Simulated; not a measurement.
# MgSiH2OCl at 6 levels of theory: results, times and hardware

MgSiH2OCl (SMILES [SiH2+][O][Mg][Cl]) has 6 atoms, and is taken here with a charge of +1 and with spin multiplicity 1. A run at the CCSD(T)/def2-TZVPP level (175 basis functions) needed 68 s, on 2 threads of an Intel Xeon Platinum 8259CL (Cascade Lake). Every run below took under five minutes.

Neighbour distances: Mg–Cl 2.13 Å, Si–O 1.54 Å, Mg–O 1.88 Å, Si–H 1.47 Å. Single points, computed with an electronic-structure code. Settings: def2-TZVPP (175 functions). Each run used 2 threads of an Intel Xeon Platinum 8259CL (Cascade Lake).
- PBE-D4: 3.0 s; energy −1025.58223 hartree
- r²SCAN-D4: 5.0 s; energy −1026.00797 hartree
- B3LYP-D4: 4.1 s; energy −1026.19182 hartree
- PBE0-D4: 4.4 s; energy −1025.66579 hartree, HOMO–LUMO gap 4.25 eV
- ωB97M-V: 13 s; energy −1026.05402 hartree
- CCSD(T) (12 frozen orbitals): 68 s; energy −1024.80878 hartree, correlation energy −0.76758 hartree

On like hardware and at like settings, r²SCAN-D4 took about 1.6 times as long as PBE-D4, ωB97M-V about 4.2 times and CCSD(T) about 23 times.

The CCSD(T) run was launched with `dft run in.yaml --threads 2 --pin off --events-out ev --progress --plain --max-ram 4352MiB`.

Times are wall-clock times, each measured once on a shared host, where other jobs can slow it. The program was a development build of December 2026, and later builds may differ in speed. Unless noted, its times include a search for a lower state from other starts. Results belong to these settings; their convergence is not shown here.
